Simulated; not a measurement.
# How long does HSE06 take for PtCl2?

The system is a periodic cell of composition PtCl2. A run at the HSE06 level (6 atoms, 4×4×2 k mesh) finished in 62 s, on 4 threads of an Arm Neoverse V2.

Cell: 6 atoms, edges of 6.101, 6.101 and 7.100 Å, angles of 107°, 107° and 32.6°, 22.59 Å³ per atom. Single points with forces, stress and bands on a path, run with an electronic-structure code. Settings: no spin polarisation. Each one ran with 4 threads of an Arm Neoverse V2.
- PBE (plane waves to 420 eV with PAW; 8×8×4 mesh): 6.0 s; gap 0.64 eV, pressure 3.0 GPa, largest force 0.040 eV/Å
- r²SCAN (plane waves to 500 eV with PAW; 8×8×4 mesh): 12 s; gap 0.96 eV, pressure 1.2 GPa, largest force 0.027 eV/Å
- HSE06 (plane waves to 420 eV with PAW; 4×4×2 mesh): 62 s; gap 2.30 eV, pressure 1.3 GPa, largest force 0.246 eV/Å
- PBE0 (plane waves to 420 eV with PAW; 4×4×2 mesh): 61 s; gap 3.07 eV, pressure 1.3 GPa, largest force 0.230 eV/Å

No ratio to PBE is drawn for r²SCAN, HSE06 or PBE0, since the runs differ in settings.

Starting cell: 6 atoms, edges of 6.093, 6.093 and 7.234 Å, angles of 107.4°, 107.4° and 33°, 23.13 Å³ per atom. Relaxations of cell and atoms, run with an electronic-structure code. Settings: an 8×8×4 k mesh; no spin polarisation. Each one ran with 4 threads of an Arm Neoverse V2.
- PBE-D4 (plane waves to 420 eV with PAW; also fields on a grid): 29 s; relaxed volume 22.93 Å³/atom, gap 0.66 eV
- r²SCAN+rVV10 (plane waves to 500 eV with PAW): 81 s; relaxed volume 22.59 Å³/atom, gap 0.94 eV

No ratio is drawn from the two times, since the runs differ in settings.

The HSE06 run was launched with `dft run input.yaml --threads 4 --pin off --max-ram 5529MiB --backend cpu --events-out ev --progress --plain --runs-dir out`.

Times are wall-clock times, each measured once on a shared host, where other jobs can slow it. The times of the program are those of a development build of December 2026. Gaps are read on the k mesh, which can miss the band edges. Results belong to these settings; their convergence is not shown here.
